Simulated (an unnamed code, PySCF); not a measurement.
# What PBE and CCSD(T) cost for CH3S

CH3S (SMILES [CH2-]S) has 5 atoms, and is taken here with a charge of −1 and with spin multiplicity 1. A run at the CCSD(T)/def2-TZVPPD level (139 basis functions) took 11 s in the unnamed code, on 2 threads of an Arm Neoverse V1.

Neighbour distances: C–S 1.78 Å, S–H 1.36 Å, C–H 1.10 Å. Single points, computed with the unnamed code. Settings: def2-TZVPPD (139 functions). Each run used 2 threads of an Arm Neoverse V1.

| Method | Energy (hartree) | Correlation energy (hartree) | HOMO–LUMO gap (eV) | Wall time | Notes |
| --- | --- | --- | --- | --- | --- |
| PBE-D4 | −437.86012 | – | – | 1.1 s |  |
| r²SCAN-D4 | −438.02908 | – | – | 2.7 s |  |
| B3LYP-D4 | −438.11294 | – | – | 2.2 s |  |
| PBE0-D4 | −437.89466 | – | 3.02 | 1.6 s |  |
| ωB97M-V | −438.03371 | – | – | 5.5 s |  |
| CCSD(T) | −437.52004 | −0.42550 | – | 11 s | 6 frozen orbitals |

With matching settings and hardware, r²SCAN-D4 took about 2.3 times as long as PBE-D4, ωB97M-V about 4.8 times and CCSD(T) about 9.6 times. The highest filled level lies above zero in at least one run, where the extra charge is then held only by the finite basis.

Another geometry was used too. Neighbour distances: C–S 1.79 Å, S–H 1.37 Å, C–H 1.10 Å. Single points, computed with PySCF 2.14.0 (with in-house routines). Settings: ma-def2-TZVP (94 functions). Hardware for each run: 1 thread of an Arm Neoverse V1.

| Method | Energy (hartree) | Correlation energy (hartree) | HOMO–LUMO gap (eV) | Notes |
| --- | --- | --- | --- | --- |
| HF | −437.09313 | – | 6.52 | density fitting |
| M06-2X | −438.04003 | – | 4.09 | density fitting; also fields on a grid |
| MP2 | −437.45722 | −0.36404 | – | 6 frozen orbitals |
| CCSD(T) | −437.50392 | −0.41074 | – | 6 frozen orbitals |

No ratio to HF is drawn for M06-2X, MP2 or CCSD(T), since the runs differ in settings. MP2 gives 89 % of the correlation energy of CCSD(T).

The CCSD(T)/def2-TZVPPD run was launched with `dft run in.yaml --threads 2 --pin off --events-out ev --progress --plain --max-ram 4352MiB`.

Each time is the wall time of a single run on a shared host, where other jobs can slow it. The unnamed code was a development build of December 2026, and later builds may differ in speed. Unless noted, its times include a search for a lower state from other starts. Results belong to these settings; their convergence is not shown here.
